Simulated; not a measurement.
# How long does r²SCAN take for KF2?

The system is a crystal of composition KF2. A relaxation of cell and atoms at the r²SCAN level (6 atoms, 6×6×6 k mesh) took 2.4 min, on 1 thread of an Arm Neoverse V2.

Starting cell: 6 atoms, space group P4_2/mnm, edges of 4.947, 4.947 and 4.941 Å, angles of 90°, 20.16 Å³ per atom. Relaxations of cell and atoms, computed with an electronic-structure code. Further output: populations. Settings: a 6×6×6 k mesh; spin-polarised.

| Method | Basis | Relaxed volume (Å³/atom) | Gap (eV) | Net moment (μB) | Wall time | Hardware | Notes |
| --- | --- | --- | --- | --- | --- | --- | --- |
| PBE-D3(BJ) | PAW, 420 eV | 20.93 | 1.43 | 2.00 | 1.8 min | 1 thread, Arm Neoverse V2 |  |
| PBEsol | PAW, 420 eV | 20.39 | 1.40 | 2.00 | 34 s | 4 threads, Arm Neoverse V1 | also fields on a grid |
| r²SCAN | PAW, 500 eV | 20.29 | 2.35 | 2.00 | 2.4 min | 1 thread, Arm Neoverse V2 |  |

No ratio to PBE-D3(BJ) is drawn for r²SCAN, since the runs differ in settings.

The r²SCAN run was launched with `dft run input.yaml --threads 1 --pin off --max-ram 2560MiB --backend cpu --events-out ev --progress --plain --runs-dir out`.

Times are wall-clock times, each measured once on a shared host, where other jobs can slow it. The times of the program are those of a development build of December 2026. With spin, its times can include a search for a lower state. Gaps are read on the k mesh, which can miss the band edges. Some runs may not have reached the lowest state. Results belong to these settings; their convergence is not shown here.
